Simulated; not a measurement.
# How long does CCSD(T) take for GeSi2H4F?

GeSi2H4F (SMILES F[Si]([SiH3])=[GeH]) has 8 atoms, and is taken here as neutral and with spin multiplicity 2. A run at the CCSD(T)/def2-SVP level (102 basis functions) took 25 s, on 2 threads of an Intel Xeon Platinum 8259CL (Cascade Lake). Every run below took under a minute.

Neighbour distances include: Ge–Si 2.40 Å, Si–Si 2.38 Å, Si–F 1.66 Å, Ge–H 1.62 Å. Single points, run with an electronic-structure code. Settings: unrestricted. Each run used 2 threads of an Intel Xeon Platinum 8259CL (Cascade Lake).
- MP2 (def2-TZVPP, 219 functions; 20 frozen orbitals): 14 s; energy −2755.77051 hartree, correlation energy −0.70889 hartree
- CCSD(T) (def2-SVP, 102 functions; 20 frozen orbitals): 25 s; energy −2755.09454 hartree, correlation energy −0.63820 hartree

No cost ratio is given, since the runs differ in settings.

Another geometry was used too. Neighbour distances include: Ge–Si 2.34 Å, Si–Si 2.32 Å, Si–F 1.65 Å, Ge–H 1.61 Å. Single point, run with an electronic-structure code. Settings: def2-SVP (102 functions); unrestricted; no search from other starts. r²SCAN-D4 took 3.3 s on 2 threads of an Intel Xeon Platinum 8259CL (Cascade Lake). Result: energy −2757.59635 hartree.

The CCSD(T)/def2-SVP run was launched with `dft run input.yaml --threads 2 --pin off --max-ram 4350MiB --events-out events.jsonl --progress --plain --runs-dir runs`.

Each time is the wall time of a single run on a shared host, where other jobs can slow it. The program was a development build of December 2026, and later builds may differ in speed. Unless noted, its times include a search for a lower state from other starts. Results belong to these settings; their convergence is not shown here.
